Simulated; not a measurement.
# What PBE and HSE06 cost for HfZnN2

The system is a crystal of composition HfZnN2. A run at the HSE06 level (4 atoms, 6×6×6 k mesh) finished in 3.3 min, on 4 threads of an Arm Neoverse N1. Every run below took under five minutes.

Cell: 4 atoms, space group R-3m, edges of 5.335 Å, angles of 35°, 11.13 Å³ per atom. Single points, run with an electronic-structure code. Settings: no spin polarisation.
- PBE (plane waves to 420 eV with PAW; 8×8×8 mesh; also fields on a grid and optical spectra): 2.1 min on 4 threads of an Arm Neoverse N1; gap 1.65 eV
- r²SCAN (plane waves to 500 eV with PAW; 6×6×6 mesh; also forces and stress): 2.4 s on 4 threads of an Arm Neoverse V1; gap 1.99 eV, pressure 0.0 GPa, largest force 0.007 eV/Å
- HSE06 (plane waves to 420 eV with PAW; 6×6×6 mesh; also forces, stress and bands on a path): 3.3 min on 4 threads of an Arm Neoverse N1; gap 2.65 eV, pressure 0.2 GPa, largest force 0.089 eV/Å

No ratio to PBE is drawn for r²SCAN or HSE06, since the runs differ in hardware or settings.

The HSE06 run was launched with `dft run input.yaml --threads 4 --pin off --max-ram 3686MiB --backend cpu --events-out ev --progress --plain --runs-dir out`.

Each time is the wall time of a single run on a shared host, where other jobs can slow it. The times of the program are those of a development build of December 2026. Gaps are read on the k mesh, which can miss the band edges. Results belong to these settings; their convergence is not shown here.
